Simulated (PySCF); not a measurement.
C4H8GeO: results and run times by method

C4H8GeO (SMILES C=CC(=C)[O][GeH3]) has 14 atoms, and is taken here as neutral and with spin multiplicity 1. A TDDFT calculation at the PBE0/def2-SVPD level (205 basis functions) needed 55 s in PySCF, on 1 thread of an Arm Neoverse N1. Every run below took under five minutes.

Neighbour distances include: Ge–O 1.75 Å, C–O 1.36 Å, C–C 1.33 to 1.46 Å, Ge–H 1.49 to 1.50 Å. TDDFT calculation with polarisability and fields on a grid, computed with PySCF 2.14.0 (with in-house routines). Settings: def2-SVPD (205 functions); density fitting. PBE0 (6 singlets and 2 triplets) took 55 s on 1 thread of an Arm Neoverse N1. Result: lowest singlet excitation 5.49 eV, HOMO–LUMO gap 5.84 eV.

Neighbour distances include: Ge–O 1.75 Å, C–O 1.36 Å, C–C 1.33 to 1.46 Å, Ge–H 1.49 to 1.50 Å. TDDFT calculation with polarisability, run with PySCF 2.14.0 (with in-house routines). Settings: ANO-RCC-VDZP (137 functions); density fitting. HCTH407 (3 singlets and 2 triplets) took 87 s on 1 thread of an Intel Xeon at 2.7 GHz. Result: lowest singlet excitation 4.91 eV, HOMO–LUMO gap 3.98 eV.

Each time is the wall time of a single run on a host shared with other jobs, which makes it rough. Results belong to these settings; their convergence is not shown here.
